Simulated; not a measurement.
# InSnSiNH4 at 2 levels of theory: results, times and hardware

InSnSiNH4 has 8 atoms, and is taken here as neutral and with spin multiplicity 1. A run at the r²SCAN-D4/def2-SVP level (104 basis functions) needed 2.4 s, on 2 threads of an Arm Neoverse V1. Every run below took under ten seconds.

Neighbour distances include: Sn–Si 2.61 Å, Sn–N 2.01 Å, In–N 2.19 Å, Si–H 1.48 to 1.50 Å. Single points, run with an electronic-structure code. Each one ran with 2 threads of an Arm Neoverse V1.

| Method | Basis | Energy (hartree) | Wall time | Notes |
| --- | --- | --- | --- | --- |
| r²SCAN-D4 | def2-SVP (104 functions) | −751.05829 | 2.4 s | no search from other starts; core potential |
| HF | STO-3G (72 functions) | −11987.81871 | 1.2 s |  |

No ratio is drawn from the two times, since the runs differ in settings.

The r²SCAN-D4/def2-SVP run was launched with `dft run input.yaml --threads 2 --pin off --max-ram 4350MiB --events-out events.jsonl --progress --plain --runs-dir runs`.

Times are wall-clock times, each measured once on a shared host, where other jobs can slow it. The program was a development build of December 2026, and later builds may differ in speed. Unless noted, its times include a search for a lower state from other starts. The results hold for the settings shown, and need not be converged.
